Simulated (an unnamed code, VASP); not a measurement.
# The cost of calculations on WCuO3

The system is a crystal of composition WCuO3. A run at the r²SCAN level (5 atoms, 10×10×10 k mesh) finished in 5.9 min in VASP, with 1 MPI rank on an AMD EPYC 7R13 (Zen 3).

Starting cell: 5 atoms, space group Pm-3m, edges of 3.892 Å, angles of 90°, 11.79 Å³ per atom. Relaxation of cell and atoms, run with the unnamed code. Settings: plane waves to 420 eV with PAW; a 10×10×10 k mesh; no spin polarisation; PBE. Result: relaxed volume 11.81 Å³/atom, no gap.

Another cell: 5 atoms, space group Pm-3m, edges of 3.894 Å, angles of 90°, 11.81 Å³ per atom. Single point, run with VASP 6.6.1. Settings: plane waves to 660 eV with PAW (Cu, O, W_sv); a 10×10×10 k mesh; no spin polarisation. r²SCAN took 5.9 min with 1 MPI rank on an AMD EPYC 7R13 (Zen 3). Result: no gap, pressure −4.2 GPa.

The time of r²SCAN includes a first step with PBE, which took 91 s.

Each step of the r²SCAN run was launched with `mpirun -np 1 vasp_std > vasp.out`.

Each time is the wall time of a single run on a shared host, where other jobs can slow it. The results hold for the settings shown, and need not be converged.
